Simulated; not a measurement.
The cost of calculations on LiAlSi2H5

LiAlSi2H5 has 9 atoms, and is taken here with a charge of +1 and with spin multiplicity 1. A run at the CCSD(T)/def2-TZVPP level (215 basis functions) took 57 s, on 2 threads of an Arm Neoverse V2.

Neighbour distances include: Si–Si 2.33 Å, Al–Si 2.69 Å, Li–Si 2.54 Å, Si–H 1.48 to 1.53 Å. Single points, run with an electronic-structure code. Settings: def2-TZVPP (215 functions). Each run used 2 threads of an Arm Neoverse V2.

Method     Energy (hartree)  Correlation energy (hartree)  HOMO–LUMO gap (eV)  Wall time  Notes
PBE-D4     −831.26225        –                             –                   2.9 s
r²SCAN-D4  −831.62943        –                             –                   5.5 s
B3LYP-D4   −831.81166        –                             –                   4.0 s
PBE0-D4    −831.34691        –                             3.68                3.8 s
ωB97M-V    −831.64143        –                             –                   15 s
CCSD(T)    −830.36979        −0.41935                      –                   57 s       15 frozen orbitals

With matching settings and hardware, r²SCAN-D4 took about 1.9 times as long as PBE-D4, ωB97M-V about 5.0 times and CCSD(T) about 19 times.

The CCSD(T) run was launched with:
    dft run in.yaml --threads 2 --pin off --events-out ev --progress --plain --max-ram 4352MiB

Times are wall-clock times, each measured once on a host shared with other jobs, which makes it rough. The program was a development build of December 2026, and later builds may differ in speed. Unless noted, its times include a search for a lower state from other starts. Results belong to these settings; their convergence is not shown here.
